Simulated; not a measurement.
# Timings for ZnB63As64: PBE, HSE06 and more

The system is a supercell of composition ZnB63As64 with a charge of −1 per cell. A run at the HSE06 level (128 atoms, 1×1×1 shifted k mesh) took 82 s, on one NVIDIA H100 GPU and 4 threads of an AMD EPYC 7R13 (Zen 3), building on an earlier run.

Cell: 128 atoms, edges of 13.603 Å, angles of 60°, 13.90 Å³ per atom. Single points with forces, run with an electronic-structure code. Settings: no spin polarisation. Each one ran with one NVIDIA H100 GPU and 4 threads of an AMD EPYC 7R13 (Zen 3).
- PBE (plane waves to 420 eV with PAW (an earlier set); 2×2×2 shifted mesh; started from an earlier run; also populations and analysis of states): 38 s; gap 1.34 eV, largest force 0.114 eV/Å
- r²SCAN (plane waves to 500 eV with PAW (an earlier set); 2×2×2 shifted mesh): 16 s; gap 1.54 eV, largest force 0.276 eV/Å
- HSE06 (plane waves to 420 eV with PAW (an earlier set); 1×1×1 shifted mesh; started from an earlier run; also populations and analysis of states): 82 s; gap 2.10 eV, largest force 0.051 eV/Å

No ratio to PBE is drawn for r²SCAN or HSE06, since the runs differ in settings.

Times are wall-clock times, each measured once on a host shared with other jobs, which makes it rough. Other jobs may have used the GPU too. The program was a development build of December 2026, and later builds may differ in speed. Gaps lie between the cell's highest filled and lowest empty level on the k mesh. Results belong to these settings; their convergence is not shown here.
